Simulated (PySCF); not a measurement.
# C6H7O2Se at 2 levels of theory: results, times and hardware

C6H7O2Se (SMILES CC([O-])(O)c1ccc[se]1) has 16 atoms, and is taken here with a charge of −1 and with spin multiplicity 1. A run at the ωB97X-D3(BJ)/ma-def2-SVP level (215 basis functions) needed 24 s in PySCF, on 1 thread of an Arm Neoverse V1.

Neighbour distances include: C–Se 1.86 to 1.87 Å, C–O 1.31 to 1.48 Å, C–C 1.37 to 1.54 Å, O–H 0.97 Å. Single points, computed with PySCF 2.14.0 (with in-house routines). Settings: ma-def2-SVP (215 functions); density fitting. Hardware for each run: 1 thread of an Arm Neoverse V1.

| Method | Energy (hartree) | HOMO–LUMO gap (eV) | Wall time |
| --- | --- | --- | --- |
| r²SCAN-D3(BJ) | −2784.10020 | 2.79 | 53 s |
| ωB97X-D3(BJ) | −2784.38292 | 8.06 | 24 s |

On like hardware and at like settings, ωB97X-D3(BJ) took about 0.45 times as long as r²SCAN-D3(BJ). A ratio under one can come from fewer iterations or a quieter host.

Each time is the wall time of a single run on a shared host, where other jobs can slow it. The results hold for the settings shown, and need not be converged.
